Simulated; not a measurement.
# What PBE and HSE06 cost for La3GaN4

The system is a crystal of composition La3GaN4. A run at the HSE06 level (8 atoms, 6×6×2 k mesh) finished in 97 s, on 4 threads of an AMD EPYC 9B45 (Zen 5). Every run below took under five minutes.

Cell: 8 atoms, space group P3m1, edges of 3.898, 3.898 and 11.941 Å, angles of 90°, 90° and 120°, 19.64 Å³ per atom. Single points with forces, stress and bands on a path, run with an electronic-structure code. Settings: no spin polarisation. Each one ran with 4 threads of an AMD EPYC 9B45 (Zen 5).
- PBE (plane waves to 420 eV with PAW; 12×12×2 mesh; also fields on a grid): 4.6 s; no gap, pressure 1.1 GPa, largest force 0.330 eV/Å
- r²SCAN (plane waves to 500 eV with PAW; 12×12×2 mesh): 5.3 s; no gap, pressure 0.0 GPa, largest force 0.004 eV/Å
- HSE06 (plane waves to 420 eV with PAW; 6×6×2 mesh): 97 s; gap 0.53 eV, pressure −0.8 GPa, largest force 0.152 eV/Å

No ratio to PBE is drawn for r²SCAN or HSE06, since the runs differ in settings.

Starting cell: 8 atoms, space group P3m1, edges of 3.931, 3.931 and 11.875 Å, angles of 90°, 90° and 120°, 19.87 Å³ per atom. Relaxation of cell and atoms, computed with an electronic-structure code. Settings: plane waves to 500 eV with PAW; a 12×12×2 k mesh; no spin polarisation. r²SCAN took 24 s on 4 threads of an AMD EPYC 9B45 (Zen 5). Result: relaxed volume 19.64 Å³/atom, no gap.

The HSE06 run was launched with `dft run input.yaml --threads 4 --pin off --max-ram 6451MiB --backend cpu --events-out ev --progress --plain --runs-dir out`.

Each time is the wall time of a single run on a shared host, where other jobs can slow it. The program was a development build of December 2026, and later builds may differ in speed. Gaps are read on the k mesh, which can miss the band edges. The results hold for the settings shown, and need not be converged.
